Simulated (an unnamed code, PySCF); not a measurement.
The cost of calculations on C3H8F2SSi2

C3H8F2SSi2 (SMILES C=CC[SiH](F)S[SiH2]F) has 16 atoms, and is taken here as neutral and with spin multiplicity 1. A run at the CCSD(T)/def2-SVP level (164 basis functions) needed 59 s in the unnamed code, on 4 threads of an Arm Neoverse V1.

Neighbour distances include: Si–S 2.14 to 2.16 Å, Si–F 1.63 Å, Si–C 1.87 Å, C–C 1.34 to 1.50 Å. Single points, computed with the unnamed code. Each one ran with 4 threads of an Arm Neoverse V1.

Method   Basis                       Energy (hartree)  Correlation energy (hartree)  Wall time  Notes
MP2      def2-TZVPP (393 functions)  −1294.29663       −1.40928                      15 s       20 frozen orbitals
CCSD(T)  def2-SVP (164 functions)    −1293.34906       −1.20192                      59 s       20 frozen orbitals

No ratio is drawn from the two times, since the runs differ in settings.

Another geometry was used too. Neighbour distances include: Si–S 2.14 to 2.15 Å, Si–F 1.61 to 1.62 Å, Si–C 1.89 Å, C–C 1.32 to 1.49 Å. NMR calculation with field gradients, computed with PySCF 2.14.0 (with in-house routines). Settings: pcSseg-1 (197 functions); density fitting; PBE0. Result: mean C shielding 89.7 ppm, mean H shielding 26.92 ppm, HOMO–LUMO gap 6.99 eV.

A busy host probably lengthened the run of PBE0.

Another geometry was used too. Neighbour distances include: Si–S 2.14 to 2.15 Å, Si–F 1.61 Å, Si–C 1.90 Å, C–C 1.32 to 1.49 Å. Single point, run with the unnamed code. Settings: def2-SVP (164 functions); no search from other starts. r²SCAN-D4 took 2.7 s on 4 threads of an Arm Neoverse V1. Result: energy −1295.36743 hartree.

The CCSD(T)/def2-SVP run was launched with:
    dft run input.yaml --threads 4 --pin off --max-ram 7830MiB --events-out events.jsonl --progress --plain --runs-dir runs

Times are wall-clock times, each measured once on a host shared with other jobs, which makes it rough. The unnamed code was a development build of December 2026, and later builds may differ in speed. Unless noted, its times include a search for a lower state from other starts. The results hold for the settings shown, and need not be converged.
